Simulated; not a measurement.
# Timings for CH4AlNO: LDA, CCSD(T) and more

CH4AlNO (SMILES [OH][Al]1[CH2][NH]1) has 8 atoms, and is taken here as neutral and with spin multiplicity 1. A run at the CCSD(T)/def2-TZVPP level (191 basis functions) took 47 s, on 2 threads of an Arm Neoverse V2. Every run below took under a minute.

Neighbour distances include: Al–O 1.68 Å, Al–N 1.72 Å, Al–C 1.90 Å, C–N 1.52 Å. Single points, run with an electronic-structure code. Hardware for each run: 2 threads of an Arm Neoverse V2.

| Method | Basis | Energy (hartree) | Correlation energy (hartree) | HOMO–LUMO gap (eV) | Dipole (D) | Wall time | Notes |
| --- | --- | --- | --- | --- | --- | --- | --- |
| LDA | def2-TZVPP (191 functions) | −410.60697 | – | 3.26 | – | 1.1 s |  |
| BLYP-D4 | def2-TZVPP (191 functions) | −412.98173 | – | 3.25 | – | 1.7 s |  |
| B97M-V | def2-TZVPP (191 functions) | −412.92052 | – | 3.78 | – | 8.5 s |  |
| r²SCAN-D4 | def2-TZVPP (191 functions) | −412.89626 | – | 3.97 | 1.63 | 4.8 s | also forces |
| CAM-B3LYP-D4 | def2-TZVPP (191 functions) | −412.95298 | – | 7.79 | – | 2.9 s |  |
| HSE06-D4 | def2-TZVPP (191 functions) | −412.69387 | – | 4.72 | – | 2.7 s |  |
| PBE0-D4 | def2-TZVPP (191 functions) | −412.70854 | – | 5.50 | – | 2.6 s |  |
| PBE-QIDH | def2-TZVPP (191 functions) | −412.59334 | – | – | – | 4.6 s | 8 frozen orbitals |
| MP2 | def2-QZVPP (361 functions) | −412.27726 | −0.74670 | – | – | 14 s | 8 frozen orbitals |
| RPA@PBE | def2-TZVPP (191 functions) | −412.57086 | −1.09997 | – | – | 5.5 s | 8 frozen orbitals |
| CCSD(T) | def2-TZVPP (191 functions) | −412.25696 | −0.74210 | – | – | 47 s | 8 frozen orbitals |

On like hardware and at like settings, PBE-QIDH/def2-TZVPP took about 4.1 times as long as LDA/def2-TZVPP, RPA@PBE/def2-TZVPP about 5.0 times and CCSD(T)/def2-TZVPP about 42 times. No ratio to LDA/def2-TZVPP is drawn for r²SCAN-D4/def2-TZVPP or MP2/def2-QZVPP, since the runs differ in settings.

The CCSD(T)/def2-TZVPP run was launched with `dft run in.yaml --threads 2 --pin off --events-out ev --progress --plain --max-ram 4352MiB`.

Times are wall-clock times, each measured once on a host shared with other jobs, which makes it rough. The times of the program are those of a development build of December 2026. Unless noted, its times include a search for a lower state from other starts. The results hold for the settings shown, and need not be converged.
